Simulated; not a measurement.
# How long does PBE0 take for Si2H3F2?

Si2H3F2 (SMILES F[Si+](F)[SiH3]) has 7 atoms, and is taken here with a charge of +1 and with spin multiplicity 3, which need not be its ground state. A run at the PBE0/def2-TZVPD level (193 basis functions) needed 40 s, on 1 thread of an AMD EPYC (Zen 3). Every run below took under a minute.

Neighbour distances: Si–Si 2.40 Å, Si–F 1.59 Å, Si–H 1.49 to 1.50 Å. Single point, run with an electronic-structure code. Settings: def2-TZVPD (193 functions); unrestricted. PBE0 took 40 s on 1 thread of an AMD EPYC (Zen 3). Result: energy −779.76677 hartree.

Another geometry was used too. Neighbour distances: Si–Si 2.39 Å, Si–F 1.57 Å, Si–H 1.47 Å. Single point, run with an electronic-structure code. Settings: def2-SVP (79 functions); unrestricted; no search from other starts. r²SCAN-D4 took 9.0 s on 1 thread of an AMD EPYC (Zen 3). Result: energy −779.57976 hartree.

The PBE0/def2-TZVPD run was launched with `dft run input.yaml --threads 1 --pin off --max-ram 2610MiB --events-out events.jsonl --progress --plain --runs-dir runs`.

Times are wall-clock times, each measured once on a host shared with other jobs, which makes it rough. The program was a development build of December 2026, and later builds may differ in speed. Unless noted, its times include a search for a lower state from other starts. Results belong to these settings; their convergence is not shown here.
